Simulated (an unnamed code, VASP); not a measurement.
# CdSnAs2 at 2 levels of theory: results, times and hardware

The system is a crystal of composition CdSnAs2. A relaxation of cell and atoms at the r²SCAN+rVV10 level (8 atoms, 6×4×4 k mesh) needed 1.9 h in VASP, with 1 MPI rank on an Intel Xeon (Emerald Rapids).

Starting cell: 8 atoms, space group Pmc2_1, edges of 4.258, 7.441 and 7.050 Å, angles of 90°, 27.92 Å³ per atom. Relaxation of cell and atoms, run with VASP 6.6.1. Settings: plane waves to 550 eV with PAW (As, Cd, Sn_d); a 6×4×4 k mesh; no spin polarisation. r²SCAN+rVV10 took 1.9 h with 1 MPI rank on an Intel Xeon (Emerald Rapids). Result: relaxed volume 28.07 Å³/atom, gap 0.14 eV.

The time of r²SCAN+rVV10 includes a first relaxation with PBE, which took 21 min.

Starting cell: 16 atoms, space group P1, edges of 8.649, 7.465 and 7.116 Å, angles of 90.6°, 90.6° and 88.9°, 28.71 Å³ per atom. Relaxation of cell and atoms, run with the unnamed code. Further output: fields on a grid. Settings: plane waves to 420 eV with PAW; a 2×2×4 k mesh; no spin polarisation; PBEsol on one NVIDIA H100 GPU and 2 threads of an AMD EPYC 7R13 (Zen 3). Result: relaxed volume 28.00 Å³/atom, gap 0.18 eV.

A busy host probably lengthened the run of PBEsol.

Each step of the r²SCAN+rVV10 run was launched with `mpirun -np 1 vasp_std > vasp.out`.

Times are wall-clock times, each measured once on a host shared with other jobs, which makes it rough. The unnamed code was a development build of December 2026. Gaps are read on the k mesh, which can miss the band edges. The results hold for the settings shown, and need not be converged.
